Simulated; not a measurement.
# What PBE and HSE06 cost for Ba8Zr8CO23

The system is a supercell of composition Ba8Zr8CO23 with a charge of −2 per cell. A run at the HSE06 level (40 atoms, 1×1×1 k mesh) needed 15 s, on one NVIDIA H100 GPU and 2 threads of an AMD EPYC 7R13 (Zen 3). Every run below took under a minute.

Cell: 40 atoms, edges of 8.362 Å, angles of 90°, 14.62 Å³ per atom. Single points with forces, populations and analysis of states, run with an electronic-structure code. Settings: no spin polarisation.

| Method | Basis | k mesh | Gap (eV) | Largest force (eV/Å) | Wall time | Hardware | Notes |
| --- | --- | --- | --- | --- | --- | --- | --- |
| PBE | PAW, 420 eV | 1×1×1 shifted | 1.63 | 0.168 | 25 s | 2 threads, AMD EPYC 7R13 (Zen 3) | symmetry off |
| r²SCAN | PAW, 500 eV | 1×1×1 shifted | 1.95 | 0.245 | 48 s | 2 threads, AMD EPYC 7R13 (Zen 3) | symmetry off |
| HSE06 | PAW, 420 eV | 1×1×1 | 1.65 | 1.234 | 15 s | 1 × NVIDIA H100 + 2 threads, AMD EPYC 7R13 (Zen 3) |  |

No ratio to PBE is drawn for r²SCAN or HSE06, since the runs differ in hardware or settings.

The HSE06 run was launched with `dft run in.yaml --threads 2 --pin off --max-ram 20900MiB --runs-dir r --events-out ev --progress --plain --backend cuda --devices 0, --max-vram 18GiB`.

Each time is the wall time of a single run on a host shared with other jobs, which makes it rough. Other jobs may have used the GPU too. The program was a development build of December 2026, and later builds may differ in speed. Gaps lie between the cell's highest filled and lowest empty level on the k mesh. The 1×1×1 mesh is coarse, and a denser one would cost more. The results hold for the settings shown, and need not be converged.
